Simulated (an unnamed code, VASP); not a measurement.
The cost of calculations on B9N9O2

The system is a slab of composition B9N9O2. A relaxation of the atoms at the r²SCAN-D3(BJ) level (20 atoms, 2×2×1 k mesh) needed 5.3 min in the unnamed code, on 4 threads of an Intel Xeon Platinum 8488C (Sapphire Rapids).

Starting cell: 20 atoms, edges of 7.530, 7.530 and 12.000 Å, angles of 90°, 90° and 120°. Relaxation of the atoms, computed with the unnamed code. Settings: plane waves to 500 eV with PAW; a 2×2×1 k mesh; spin-polarised. r²SCAN-D3(BJ) took 5.3 min on 4 threads of an Intel Xeon Platinum 8488C (Sapphire Rapids). Result: gap 0.86 eV.

Another structure of this composition: 20 atoms, edges of 7.530, 7.530 and 11.000 Å, angles of 90°, 90° and 120°. Single point with forces, stress and populations, run with VASP 6.6.1. Settings: plane waves to 520 eV with PAW (B, N, O); a 2×2×1 k mesh; spin-polarised; PBE. Result: no gap, largest force 0.235 eV/Å.

The r²SCAN-D3(BJ) run was launched with:
    dft run input.yaml --threads 4 --pin off --max-ram 10240MiB --backend cpu --events-out ev --progress --plain --runs-dir out

Times are wall-clock times, each measured once on a shared host, where other jobs can slow it. The times of the unnamed code are those of a development build of December 2026. Gaps lie between the cell's highest filled and lowest empty level on the k mesh. The 2×2×1 mesh is coarse, and a denser one would cost more. Some runs may not have reached the lowest state. Results belong to these settings; their convergence is not shown here.
